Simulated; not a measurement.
# C2H2OSi at 4 levels of theory: results, times and hardware

C2H2OSi (SMILES C#C[SiH][O-]) has 6 atoms, and is taken here with a charge of −1 and with spin multiplicity 2. A run at the CCSD(T)/def2-SVPD level (103 basis functions) took 12 s, on 2 threads of an Intel Xeon 6975P-C (Granite Rapids). Every run below took under a minute.

Neighbour distances include: Si–O 1.59 Å, Si–C 1.87 Å, C–C 1.23 Å, Si–H 1.53 Å. Single points, computed with an electronic-structure code. Settings: unrestricted. Each one ran with 2 threads of an Intel Xeon 6975P-C (Granite Rapids).

| Method | Basis | Energy (hartree) | Correlation energy (hartree) | Wall time | Notes |
| --- | --- | --- | --- | --- | --- |
| PBE0 | def2-TZVPD (175 functions) | −441.87369 | – | 3.6 s | also forces |
| MP2 | def2-TZVPPD (196 functions) | −441.38190 | −0.65790 | 8.4 s | 8 frozen orbitals |
| CCSD(T) | def2-SVPD (103 functions) | −441.04571 | −0.60437 | 12 s | 8 frozen orbitals |

No ratio to PBE0/def2-TZVPD is drawn for MP2/def2-TZVPPD or CCSD(T)/def2-SVPD, since the runs differ in settings. The highest filled level lies above zero in at least one run, where the extra charge is then held only by the finite basis.

Another geometry was used too. Neighbour distances include: Si–O 1.54 Å, Si–C 1.80 Å, C–C 1.24 Å, Si–H 1.49 Å. Single point, run with an electronic-structure code. Settings: def2-SVPD (103 functions); unrestricted; no search from other starts. r²SCAN-D4 took 1.6 s on 2 threads of an Intel Xeon 6975P-C (Granite Rapids). Result: energy −441.78108 hartree.

The highest filled level lies above zero in at least one run, where the extra charge is then held only by the finite basis.

The CCSD(T)/def2-SVPD run was launched with `dft run input.yaml --threads 2 --pin off --max-ram 4350MiB --events-out events.jsonl --progress --plain --runs-dir runs`.

Each time is the wall time of a single run on a shared host, where other jobs can slow it. The program was a development build of December 2026, and later builds may differ in speed. Unless noted, its times include a search for a lower state from other starts. The results hold for the settings shown, and need not be converged.
